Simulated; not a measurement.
# The cost of calculations on CH3AlSiSn

CH3AlSiSn (SMILES [CH]1=[Sn]=[SiH][AlH]1) has 7 atoms, and is taken here as neutral and with spin multiplicity 1. A run at the r²SCAN-D4/def2-SVP level (91 basis functions) took 3.6 s, on 1 thread of an Arm Neoverse V1. Every run below took under ten seconds.

Neighbour distances include: Sn–Si 2.61 Å, Sn–C 2.11 Å, Al–Si 2.46 Å, Al–C 1.94 Å. Single points, run with an electronic-structure code. Each run used 1 thread of an Arm Neoverse V1.
- r²SCAN-D4 (def2-SVP, 91 functions; no search from other starts; core potential): 3.6 s; energy −785.85187 hartree
- HF (STO-3G, 53 functions): 1.2 s; energy −6526.87908 hartree

No ratio is drawn from the two times, since the runs differ in settings.

The r²SCAN-D4/def2-SVP run was launched with `dft run input.yaml --threads 1 --pin off --max-ram 2610MiB --events-out events.jsonl --progress --plain --runs-dir runs`.

Times are wall-clock times, each measured once on a host shared with other jobs, which makes it rough. The program was a development build of December 2026, and later builds may differ in speed. Unless noted, its times include a search for a lower state from other starts. Results belong to these settings; their convergence is not shown here.
